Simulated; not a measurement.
# Timings for C3H9GaO3: PBE, PBE0 and more

C3H9GaO3 has 16 atoms, and is taken here as neutral and with spin multiplicity 3, which need not be its ground state. A run at the PBE0-D4/def2-TZVP level (288 basis functions) finished in 42 s, on 4 threads of an Arm Neoverse V2. Every run below took under a minute.

Neighbour distances: Ga–O 1.79 Å, C–O 1.42 Å, C–H 1.11 Å. Single points, run with an electronic-structure code. Settings: def2-TZVP (288 functions); unrestricted; no search from other starts. Each one ran with 4 threads of an Arm Neoverse V2.
- PBE-D4 (started from an earlier run): 8.5 s; energy −2269.59813 hartree
- r²SCAN-D4 (started from an earlier run): 22 s; energy −2270.08053 hartree
- PBE0-D4: 42 s; energy −2269.61935 hartree

No ratio to PBE-D4 is drawn for r²SCAN-D4 or PBE0-D4, because of different settings or a start from an earlier run.

The PBE0-D4 run was launched with `dft run in.yaml --threads 4 --pin off --events-out ev --progress --plain --max-ram 8704MiB`.

Times are wall-clock times, each measured once on a shared host, where other jobs can slow it. The times of the program are those of a development build of December 2026. The results hold for the settings shown, and need not be converged.
